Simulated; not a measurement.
# The cost of calculations on Mg2Ti3O3

The system is a crystal of composition Mg2Ti3O3. A run at the r²SCAN level (8 atoms, 10×10×4 k mesh) needed 24 s, on 1 thread of an Intel Xeon 6975P-C (Granite Rapids).

Cell: 8 atoms, space group P4/mmm, edges of 3.240, 3.240 and 9.456 Å, angles of 90°, 12.41 Å³ per atom. Single points with forces and stress, computed with an electronic-structure code. Settings: a 10×10×4 k mesh; no spin polarisation. Hardware for each run: 1 thread of an Intel Xeon 6975P-C (Granite Rapids).

| Method | Basis | Gap (eV) | Pressure (GPa) | Largest force (eV/Å) | Wall time | Notes |
| --- | --- | --- | --- | --- | --- | --- |
| PBE | PAW, 420 eV | none | 0.0 | 0.001 | 75 s | also bands on a path, DOS, Bader charges and populations |
| r²SCAN | PAW, 500 eV | none | −3.5 | 0.297 | 24 s |  |

No cost ratio is given, since the runs differ in settings.

The r²SCAN run was launched with `dft run input.yaml --threads 1 --pin off --max-ram 2560MiB --backend cpu --events-out ev --progress --plain --runs-dir out`.

Each time is the wall time of a single run on a shared host, where other jobs can slow it. The program was a development build of December 2026, and later builds may differ in speed. The results hold for the settings shown, and need not be converged.
